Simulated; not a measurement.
# Zn28Se26 at 3 levels of theory: results, times and hardware

The system is a supercell of composition Zn28Se26 with a charge of −2 per cell. A run at the HSE06 level (54 atoms, 1×1×1 shifted k mesh) took 44 s, on one NVIDIA H100 GPU and 2 threads of an AMD EPYC 7R13 (Zen 3), building on an earlier run. Every run below took under a minute.

Cell: 54 atoms, edges of 12.017 Å, angles of 60°, 22.72 Å³ per atom. Single points with forces, computed with an electronic-structure code. Settings: no spin polarisation. Each run used one NVIDIA H100 GPU and 2 threads of an AMD EPYC 7R13 (Zen 3).
- PBE (plane waves to 420 eV with PAW (an earlier set); 2×2×2 shifted mesh; started from an earlier run; also populations and analysis of states): 19 s; gap 0.26 eV, largest force 0.012 eV/Å
- r²SCAN (plane waves to 500 eV with PAW (an earlier set); 2×2×2 shifted mesh): 15 s; gap 0.33 eV, largest force 0.275 eV/Å
- HSE06 (plane waves to 420 eV with PAW (an earlier set); 1×1×1 shifted mesh; started from an earlier run; also populations and analysis of states): 44 s; largest force 0.307 eV/Å

No ratio to PBE is drawn for r²SCAN or HSE06, since the runs differ in settings. At one k point in this cell, the results of HSE06 may be off.

Each time is the wall time of a single run on a shared host, where other jobs can slow it. Other jobs may have used the GPU too. The times of the program are those of a development build of December 2026. Gaps lie between the cell's highest filled and lowest empty level on the k mesh. Results belong to these settings; their convergence is not shown here.
